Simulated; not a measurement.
# How long does CCSD(T) take for CH7GaOSi?

CH7GaOSi (SMILES C[SiH2][O][GaH2]) has 11 atoms, and is taken here as neutral and with spin multiplicity 1. A run at the CCSD(T)/def2-TZVPP level (250 basis functions) took 2.9 min, on 4 threads of an Arm Neoverse V1. Every run below took under five minutes.

Neighbour distances include: Ga–O 1.78 Å, Si–O 1.63 Å, Si–C 1.87 Å, Ga–H 1.56 Å. Single points, run with an electronic-structure code. Hardware for each run: 4 threads of an Arm Neoverse V1.

| Method | Basis | Energy (hartree) | Correlation energy (hartree) | HOMO–LUMO gap (eV) | Dipole (D) | Wall time | Notes |
| --- | --- | --- | --- | --- | --- | --- | --- |
| LDA | def2-TZVPP (250 functions) | −2326.86461 | – | 4.37 | – | 1.4 s |  |
| revPBE-D4 | def2-TZVPP (250 functions) | −2331.79083 | – | 4.57 | – | 2.6 s |  |
| B97M-V | def2-TZVPP (250 functions) | −2331.55508 | – | 4.99 | – | 11 s |  |
| r²SCAN-D4 | def2-TZVPP (250 functions) | −2331.91608 | – | 5.12 | 1.63 | 5.5 s | also forces |
| CAM-B3LYP-D4 | def2-TZVPP (250 functions) | −2332.10127 | – | 8.94 | – | 4.2 s |  |
| HSE06-D4 | def2-TZVPP (250 functions) | −2331.49413 | – | 5.91 | – | 4.0 s |  |
| PBE0-D4 | def2-TZVPP (250 functions) | −2331.50826 | – | 6.68 | – | 4.5 s |  |
| PBE-QIDH | def2-TZVPP (250 functions) | −2331.06979 | – | – | – | 6.0 s | 16 frozen orbitals |
| MP2 | def2-QZVPP (483 functions) | −2330.24250 | −1.05909 | – | – | 24 s | 16 frozen orbitals |
| RPA@PBE | def2-TZVPP (250 functions) | −2330.34127 | −1.28590 | – | – | 7.5 s | 16 frozen orbitals |
| CCSD(T) | def2-TZVPP (250 functions) | −2329.96391 | −0.83672 | – | – | 2.9 min | 16 frozen orbitals |

With matching settings and hardware, PBE-QIDH/def2-TZVPP took about 4.3 times as long as LDA/def2-TZVPP, RPA@PBE/def2-TZVPP about 5.4 times and CCSD(T)/def2-TZVPP about 130 times. No ratio to LDA/def2-TZVPP is drawn for r²SCAN-D4/def2-TZVPP or MP2/def2-QZVPP, since the runs differ in settings.

The CCSD(T)/def2-TZVPP run was launched with `dft run in.yaml --threads 4 --pin off --events-out ev --progress --plain --max-ram 10444MiB`.

Each time is the wall time of a single run on a shared host, where other jobs can slow it. The times of the program are those of a development build of December 2026. Unless noted, its times include a search for a lower state from other starts. The results hold for the settings shown, and need not be converged.
